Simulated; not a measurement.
How long does HSE06 take for Zn26Se27?

The system is a supercell of composition Zn26Se27 with a charge of −2 per cell. A run at the HSE06 level (53 atoms, 1×1×1 shifted k mesh) needed 43 s, on one NVIDIA H100 GPU and 2 threads of an AMD EPYC 7R13 (Zen 3). Every run below took under a minute.

Cell: 53 atoms, edges of 12.017 Å, angles of 60°, 23.15 Å³ per atom. Single points with forces, run with an electronic-structure code. Settings: no spin polarisation. Hardware for each run: one NVIDIA H100 GPU and 2 threads of an AMD EPYC 7R13 (Zen 3).

Method  Basis                         k mesh         Gap (eV)  Largest force (eV/Å)  Wall time
PBE     PAW (an earlier set), 420 eV  2×2×2 shifted  1.83      0.137                 4.1 s
r²SCAN  PAW (an earlier set), 500 eV  1×1×1 shifted  2.30      0.296                 4.0 s
HSE06   PAW (an earlier set), 420 eV  1×1×1 shifted  2.92      0.227                 43 s

No ratio to PBE is drawn for r²SCAN or HSE06, since the runs differ in settings.

Times are wall-clock times, each measured once on a shared host, where other jobs can slow it. Other jobs may have used the GPU too. The times of the program are those of a development build of December 2026. Gaps lie between the cell's highest filled and lowest empty level on the k mesh. Results belong to these settings; their convergence is not shown here.
